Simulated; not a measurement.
# C2H2F2OZr: results and run times by method

C2H2F2OZr has 8 atoms, and is taken here as neutral and with spin multiplicity 1. A run at the r²SCAN-D4/def2-SVP level (111 basis functions) finished in 1.3 s, on 2 threads of an Intel Xeon 6975P-C (Granite Rapids). Every run below took under ten seconds.

Neighbour distances include: Zr–F 1.88 to 1.90 Å, Zr–O 1.99 Å, Zr–C 2.32 to 2.60 Å, C–O 1.42 to 1.65 Å. Single points, run with an electronic-structure code. Each run used 2 threads of an Intel Xeon 6975P-C (Granite Rapids).
- r²SCAN-D4 (def2-SVP, 111 functions; no search from other starts; core potential): 1.3 s; energy −398.98291 hartree
- HF (STO-3G, 54 functions): 0.34 s; energy −3849.19831 hartree

No ratio is drawn from the two times, since the runs differ in settings.

The r²SCAN-D4/def2-SVP run was launched with `dft run input.yaml --threads 2 --pin off --max-ram 4350MiB --events-out events.jsonl --progress --plain --runs-dir runs`.

Times are wall-clock times, each measured once on a host shared with other jobs, which makes it rough. The times of the program are those of a development build of December 2026. Unless noted, its times include a search for a lower state from other starts. The results hold for the settings shown, and need not be converged.
